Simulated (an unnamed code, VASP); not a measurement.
# The cost of calculations on Pt2PdAs2

The system is a crystal of composition Pt2PdAs2. A relaxation of cell and atoms at the r²SCAN+rVV10 level (10 atoms, 6×6×6 k mesh) needed 3.4 min in the unnamed code, on 4 threads of an Arm Neoverse V1.

Starting cell: 10 atoms, space group Ibam, edges of 6.565 Å, angles of 124°, 75° and 134.4°, 16.34 Å³ per atom. Relaxation of cell and atoms, computed with the unnamed code. Settings: plane waves to 500 eV with PAW; a 6×6×6 k mesh; no spin polarisation. r²SCAN+rVV10 took 3.4 min on 4 threads of an Arm Neoverse V1. Result: relaxed volume 16.48 Å³/atom, no gap.

The cell is the same as at the start above. Single point with forces and stress, computed with VASP 6.6.1. Settings: plane waves to 500 eV with PAW (As, Pd, Pt); a 6×6×6 k mesh; no spin polarisation; PBEsol. Result: no gap, pressure 0.1 GPa, largest force 0.022 eV/Å.

The r²SCAN+rVV10 run was launched with `dft run input.yaml --threads 4 --pin off --max-ram 4608MiB --backend cpu --events-out ev --progress --plain --runs-dir out`.

Each time is the wall time of a single run on a host shared with other jobs, which makes it rough. The unnamed code was a development build of December 2026, and later builds may differ in speed. The results hold for the settings shown, and need not be converged.
